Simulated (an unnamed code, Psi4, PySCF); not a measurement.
# The cost of calculations on C16H21B

C16H21B has 38 atoms, and is taken here as neutral and with spin multiplicity 1.

Neighbour distances: C–C 1.32 to 1.89 Å, B–C 1.54 to 1.57 Å, C–H 1.08 to 1.09 Å. Single points, run with the unnamed code.

| Method | Basis | Energy (hartree) | Correlation energy (hartree) | HOMO–LUMO gap (eV) | Dipole (D) | Wall time | Hardware | Notes |
| --- | --- | --- | --- | --- | --- | --- | --- | --- |
| BLYP | ANO-RCC-VDZ (195 functions) | −646.93840 | – | 3.37 | – | 5.1 s | 8 threads, Intel Xeon Platinum 8488C (Sapphire Rapids) |  |
| r²SCAN-D4 | def2-SVP (343 functions) | −646.20040 | – | 3.61 | – | 3.3 s | 8 threads, Intel Xeon 6975P-C (Granite Rapids) | no search from other starts |
| HF | 3-21G (195 functions) | −639.09077 | – | 10.90 | 1.95 | 4.8 s | 8 threads, Intel Xeon 6975P-C (Granite Rapids) | also forces |
| B3LYP | 3-21G (195 functions) | −643.52905 | – | 4.91 | 2.00 | 7.2 s | 8 threads, Intel Xeon 6975P-C (Granite Rapids) | also forces |
| PBE0 | 6-31G (195 functions) | −646.11431 | – | 5.26 | 2.05 | 9.9 s | 8 threads, Intel Xeon 6975P-C (Granite Rapids) | also forces |
| B2PLYP | STO-3G (106 functions) | −638.09915 | – | – | – | 11 s | 8 threads, Intel Xeon 6975P-C (Granite Rapids) | 17 frozen orbitals; also forces |
| MP2 | 6-31G (195 functions) | −643.87609 | −1.47511 | – | – | 19 s | 8 threads, Intel Xeon 6975P-C (Granite Rapids) | 17 frozen orbitals; also forces |
| CCSD(T) | STO-3G (106 functions) | −636.11136 | −1.16654 | – | – | 4.8 s | 8 threads, Intel Xeon 6975P-C (Granite Rapids) | 17 frozen orbitals |

At the same numerical settings on the same kind of machine, MP2/6-31G took about 1.9 times as long as PBE0/6-31G. No ratio to PBE0/6-31G is drawn for B2PLYP/STO-3G or CCSD(T)/STO-3G, since the runs differ in settings.

The geometry is the same as above. Single points, run with PySCF 2.14.0.

| Method | Basis | Energy (hartree) | HOMO–LUMO gap (eV) | Dipole (D) | Hardware | Notes |
| --- | --- | --- | --- | --- | --- | --- |
| PBE | def2-SVP (343 functions) | −645.70789 | 3.27 | 2.05 | 8 threads, Intel Xeon 6975P-C (Granite Rapids) | density fitting with def2-universal-jkfit; also forces |
| r²SCAN | def2-SVP (343 functions) | −646.18724 | 3.60 | 2.08 | 8 threads, Intel Xeon 6975P-C (Granite Rapids) | density fitting with def2-universal-jkfit; also forces |
| HF | def2-SVP (343 functions) | −642.18972 | 10.77 | 2.01 | 8 threads, Arm Neoverse V1 | also forces |
| PBE0 | def2-SVP (343 functions) | −645.81557 | 5.17 | 2.02 | 8 threads, AMD EPYC 7R43 (Zen 3) | density fitting with def2-universal-jkfit; also forces |
| B2PLYP | STO-3G (106 functions) | −638.09915 | – | – | 8 threads, Arm Neoverse V1 | 17 frozen orbitals |

The geometry is the same as above. Single points, run with Psi4 1.11.

| Method | Basis | Energy (hartree) | Correlation energy (hartree) | HOMO–LUMO gap (eV) | Dipole (D) | Hardware | Notes |
| --- | --- | --- | --- | --- | --- | --- | --- |
| HF | def2-SVP (343 functions) | −642.18949 | – | 10.77 | 2.01 | 1 thread, Intel Xeon Platinum 8375C (Ice Lake) | density fitting |
| PBE0 | def2-SVP (343 functions) | −645.81556 | – | 5.17 | 2.02 | 1 thread, Intel Xeon Platinum 8375C (Ice Lake) | density fitting |
| B2PLYP | STO-3G (106 functions) | −638.09910 | – | – | – | 1 thread, Intel Xeon Platinum 8375C (Ice Lake) | 17 frozen orbitals; density fitting for correlation |
| MP2 | def2-SVP (343 functions) | −644.43493 | −2.24544 | – | – | 1 thread, Intel Xeon Platinum 8488C (Sapphire Rapids) | 17 frozen orbitals; density fitting; density fitting for correlation |

The MP2/def2-SVP run was launched with `psi4 -i c16h21b.dat -o c16h21b.out -n 1`.

Times are wall-clock times, each measured once on a host shared with other jobs, which makes it rough. The times of the unnamed code are those of a development build of December 2026. Unless noted, its times include a search for a lower state from other starts. Results belong to these settings; their convergence is not shown here.
